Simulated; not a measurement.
# AlN2H3 at 12 levels of theory: results, times and hardware

AlN2H3 (SMILES N#N.[AlH3]) has 6 atoms, and is taken here as neutral and with spin multiplicity 1. A run at the CCSD(T)/cc-pVTZ level (136 basis functions) finished in 18 s, on 1 thread of an Intel Xeon at 2.7 GHz. Every run below took under a minute.

Neighbour distances: N–N 1.09 Å, Al–H 1.59 Å. No bond of normal length joins N2 and AlH3, which come within 2.65 Å. Single points, run with an electronic-structure code. Each one ran with 1 thread of an Intel Xeon at 2.7 GHz.

| Method | Basis | Energy (hartree) | Correlation energy (hartree) | Wall time | Notes |
| --- | --- | --- | --- | --- | --- |
| PBE-D3(BJ)-ATM | def2-SVP (61 functions) | −353.28214 | – | 1.6 s |  |
| PBEsol | def2-SVP (61 functions) | −352.36218 | – | 1.1 s |  |
| B97M-V | def2-SVP (61 functions) | −353.47645 | – | 4.2 s |  |
| r²SCAN-D4 | def2-SVP (61 functions) | −353.45678 | – | 2.2 s |  |
| HF | def2-SVP (61 functions) | −352.40511 | – | 0.51 s |  |
| LC-ωPBE | def2-SVP (61 functions) | −353.39454 | – | 1.2 s |  |
| ωB97M-V | def2-SVP (61 functions) | −353.49617 | – | 4.5 s |  |
| ωB97X-V | def2-SVP (61 functions) | −353.47995 | – | 3.6 s |  |
| B2PLYP | def2-SVP (61 functions) | −353.33356 | – | 2.2 s | 7 frozen orbitals |
| MP2 | def2-SVP (61 functions) | −352.78959 | −0.38448 | 0.47 s | 7 frozen orbitals |
| RPA@PBE | def2-SVP (61 functions) | −353.01381 | −0.63107 | 1.8 s | 7 frozen orbitals |
| CCSD(T) | def2-SVP (61 functions) | −352.82809 | −0.42298 | 2.5 s | 7 frozen orbitals |
| CCSD(T) | cc-pVTZ (136 functions) | −353.13449 | −0.50945 | 18 s | 7 frozen orbitals |

At the same numerical settings on the same kind of machine, ωB97M-V/def2-SVP took about 2.9 times as long as PBE-D3(BJ)-ATM/def2-SVP, B2PLYP/def2-SVP about 1.4 times and RPA@PBE/def2-SVP about 1.2 times. No ratio to PBE-D3(BJ)-ATM/def2-SVP is drawn for MP2/def2-SVP, CCSD(T)/def2-SVP or CCSD(T)/cc-pVTZ, because of different settings or a very short run. MP2/def2-SVP gives 91 % of the correlation energy of CCSD(T)/def2-SVP.

The CCSD(T)/cc-pVTZ run was launched with `dft run job.yaml --threads 1 --pin off --max-ram 2610MiB --events-out events.jsonl --progress --plain --runs-dir runs`.

Each time is the wall time of a single run on a shared host, where other jobs can slow it. The times of the program are those of a development build of December 2026. Unless noted, its times include a search for a lower state from other starts. Results belong to these settings; their convergence is not shown here.
